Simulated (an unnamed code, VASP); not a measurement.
# The cost of calculations on Cs8Sn8PI23

The system is a supercell of composition Cs8Sn8PI23. A run at the HSE06 level (40 atoms, 1×1×1 shifted k mesh) finished in 26 s in the unnamed code, on one NVIDIA GB200 GPU and 8 threads of an Arm Neoverse V2.

Cell: 40 atoms, edges of 12.314 Å, angles of 90°, 46.69 Å³ per atom. Single point with forces, populations and analysis of states, computed with the unnamed code. Settings: plane waves to 420 eV with PAW; a 1×1×1 shifted k mesh; no spin polarisation; symmetry off. HSE06 took 26 s on one NVIDIA GB200 GPU and 8 threads of an Arm Neoverse V2. Result: gap 2.08 eV, largest force 0.176 eV/Å.

The cell is the same as above. Single point with forces and stress, run with VASP 6.6.1. Settings: plane waves to 400 eV with PAW (Cs_sv, I, P, Sn_d); a 1×1×1 shifted k mesh; no spin polarisation; symmetry off; PBEsol, with 1 MPI rank on an Intel Xeon Platinum 8375C (Ice Lake). Result: gap 1.27 eV, pressure −0.5 GPa, largest force 0.031 eV/Å.

The HSE06 run was launched with `dft run in.yaml --threads 8 --pin off --max-ram 118750MiB --runs-dir r --events-out ev --progress --plain --backend cuda --devices 0, --max-vram 170GiB`.

Each time is the wall time of a single run on a shared host, where other jobs can slow it. Other jobs may have used the GPU too. The unnamed code was a development build of December 2026, and later builds may differ in speed. Gaps lie between the cell's highest filled and lowest empty level on the k mesh. The results hold for the settings shown, and need not be converged.
